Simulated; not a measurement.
# AgI at 6 levels of theory: results, times and hardware

The system is a slab of composition AgI. A run at the HSE06 level (2 atoms, 6×6×1 k mesh) took 8.1 min, on 4 threads of an Arm Neoverse N1. Every run below took under ten minutes.

Cell: 2 atoms, edges of 4.763, 4.763 and 24.600 Å, angles of 90°, 90° and 120°. Single points with forces, stress and bands on a path, run with an electronic-structure code. Settings: a 6×6×1 k mesh; no spin polarisation. Each one ran with 4 threads of an Arm Neoverse N1.

| Method | Basis | Gap (eV) | Wall time | Notes |
| --- | --- | --- | --- | --- |
| LDA | PAW, 420 eV | 1.50 | 5.7 s |  |
| PBE | PAW, 420 eV | 1.70 | 13 s |  |
| r²SCAN | PAW, 500 eV | 2.20 | 18 s | also fields on a grid |
| HSE06 | PAW, 420 eV | 2.89 | 8.1 min |  |
| PBE0 | PAW, 420 eV | 3.58 | 8.2 min |  |

At the same numerical settings on the same kind of machine, PBE0 took about 86 times as long as LDA. No ratio to LDA is drawn for r²SCAN, since the runs differ in settings. The gap is 1.19 eV wider with HSE06 than with PBE.

Another structure of this composition, at the start: 2 atoms, edges of 4.788, 4.788 and 24.600 Å, angles of 90°, 90° and 120°. Relaxations of the atoms and part of the cell, computed with an electronic-structure code. Settings: a 6×6×1 k mesh; no spin polarisation. Hardware for each run: 4 threads of an Arm Neoverse N1.

| Method | Basis | Gap (eV) | Wall time |
| --- | --- | --- | --- |
| PBEsol | PAW, 420 eV | 1.64 | 15 s |
| r²SCAN | PAW, 500 eV | 2.20 | 40 s |

No ratio is drawn from the two times, since the runs differ in settings.

The HSE06 run was launched with `dft run input.yaml --threads 4 --pin off --max-ram 5529MiB --backend cpu --events-out ev --progress --plain --runs-dir out`.

Each time is the wall time of a single run on a host shared with other jobs, which makes it rough. The times of the program are those of a development build of December 2026. Gaps lie between the cell's highest filled and lowest empty level on the k mesh. Results belong to these settings; their convergence is not shown here.
